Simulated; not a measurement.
# How long does r²SCAN take for CH6SSi2?

CH6SSi2 has 10 atoms, and is taken here with a charge of −1 and with spin multiplicity 2. A run at the r²SCAN/def2-SVP level (98 basis functions) took 15 s, on 2 threads of an Arm Neoverse V1. Every run below took under a minute.

Neighbour distances include: Si–S 2.15 to 2.16 Å, Si–Si 2.25 Å, Si–C 1.86 Å, Si–H 1.48 Å. Single point, computed with an electronic-structure code. Settings: STO-3G (38 functions); restricted open-shell. CCSDT(Q) (16 frozen orbitals) took 30 s on 1 thread of an Intel Xeon at 2.5 GHz (Skylake/Cascade Lake). Result: energy −1005.19419 hartree, correlation energy −0.19608 hartree.

Neighbour distances include: Si–S 2.15 to 2.16 Å, Si–Si 2.25 Å, Si–C 1.86 Å, Si–H 1.48 Å. Single point, computed with an electronic-structure code. Settings: def2-SVP (98 functions); unrestricted. r²SCAN took 15 s on 2 threads of an Arm Neoverse V1. Result: energy −1018.42668 hartree.

The r²SCAN/def2-SVP run was launched with `dft run in.yaml --threads 2 --pin off --events-out ev --progress --plain --max-ram 4352MiB`.

Each time is the wall time of a single run on a host shared with other jobs, which makes it rough. The times of the program are those of a development build of December 2026. Unless noted, its times include a search for a lower state from other starts. Results belong to these settings; their convergence is not shown here.
